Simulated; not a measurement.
# AsP: results and run times by method

AsP has 2 atoms, and is taken here with a charge of +1 and with spin multiplicity 4, which need not be its ground state. A run at the CCSD(T)/def2-QZVPP level (159 basis functions) needed 75 s, on 1 thread of an Arm Neoverse V2.

Neighbour distances: As–P 2.33 Å. Single points, run with an electronic-structure code. Settings: def2-QZVPP (159 functions). Each run used 1 thread of an Arm Neoverse V2.

| Method | Energy (hartree) | Correlation energy (hartree) | Wall time | Notes |
| --- | --- | --- | --- | --- |
| BLYP | −2576.94236 | – | 25 s | unrestricted |
| PBE | −2576.38589 | – | 27 s | unrestricted |
| B97M-V | −2576.36290 | – | 78 s | unrestricted |
| r²SCAN | −2576.83149 | – | 41 s | unrestricted |
| HF | −2574.65307 | – | 27 s | unrestricted |
| B3LYP | −2576.93294 | – | 13 s | unrestricted |
| PBE0 | −2576.46989 | – | 11 s | unrestricted |
| ωB97M-V | −2576.72546 | – | 33 s | unrestricted |
| B2PLYP | −2576.33993 | – | 18 s | 19 frozen orbitals; unrestricted |
| CCSD(T) | −2574.88354 | −0.24040 | 75 s | 19 frozen orbitals; restricted open-shell |

No ratio to PBE is drawn for the higher levels, because of different settings or searches for a lower state.

The CCSD(T) run was launched with `dft run in.yaml --threads 1 --pin off --events-out ev --progress --plain --max-ram 2393MiB`.

Each time is the wall time of a single run on a host shared with other jobs, which makes it rough. The times of the program are those of a development build of December 2026. Unless noted, its times include a search for a lower state from other starts. The results hold for the settings shown, and need not be converged.
